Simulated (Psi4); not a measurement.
C2H3BF at 8 levels of theory: results, times and hardware

C2H3BF has 7 atoms, and is taken here with a charge of +1 and with spin multiplicity 1. A run at the MP2/def2-SVPD level (107 basis functions) needed 7.2 s in Psi4, on 1 thread of an AMD EPYC 9R45 (Zen 5). Every run below took under five minutes.

Neighbour distances include: B–F 1.34 Å, C–C 1.28 Å, B–C 1.48 Å, C–H 1.08 to 1.09 Å. Single points, run with Psi4 1.11.

Method   Basis                      Energy (hartree)  Correlation energy (hartree)  HOMO–LUMO gap (eV)  Wall time  Hardware                                               Notes
PBE      def2-SVPD (107 functions)  −201.93627        –                             1.33                17 s       1 thread, AMD EPYC 9R45 (Zen 5)                        also forces
TPSS     def2-SVPD (107 functions)  −202.21288        –                             1.67                35 s       1 thread, AMD EPYC 9R45 (Zen 5)
HF       def2-SVPD (107 functions)  −201.10509        –                             11.50               7.5 s      1 thread, AMD EPYC 9R45 (Zen 5)                        also forces
B3LYP    6-31G* (66 functions)      −202.33270        –                             3.44                12 s       1 thread, Intel Xeon Platinum 8375C (Ice Lake)         Cartesian functions; also forces
HSE06    def2-SVPD (107 functions)  −201.96265        –                             3.08                56 s       1 thread, Intel Xeon Platinum 8375C (Ice Lake)         also forces
ωB97M-V  def2-SVPD (107 functions)  −202.10071        –                             8.53                2.1 min    1 thread, Intel Xeon Platinum 8488C (Sapphire Rapids)
B2PLYP   def2-SVPD (107 functions)  −201.99325        –                             –                   20 s       1 thread, Intel Xeon Platinum 8488C (Sapphire Rapids)  4 frozen orbitals; density fitting for correlation
MP2      def2-SVPD (107 functions)  −201.61003        −0.50495                      –                   7.2 s      1 thread, AMD EPYC 9R45 (Zen 5)                        4 frozen orbitals

No ratio to PBE/def2-SVPD is drawn for the higher levels, since the runs differ in hardware or settings.

The MP2/def2-SVPD run was launched with:
    psi4 -n 1 job.inp job.out

Each time is the wall time of a single run on a host shared with other jobs, which makes it rough. Results belong to these settings; their convergence is not shown here.
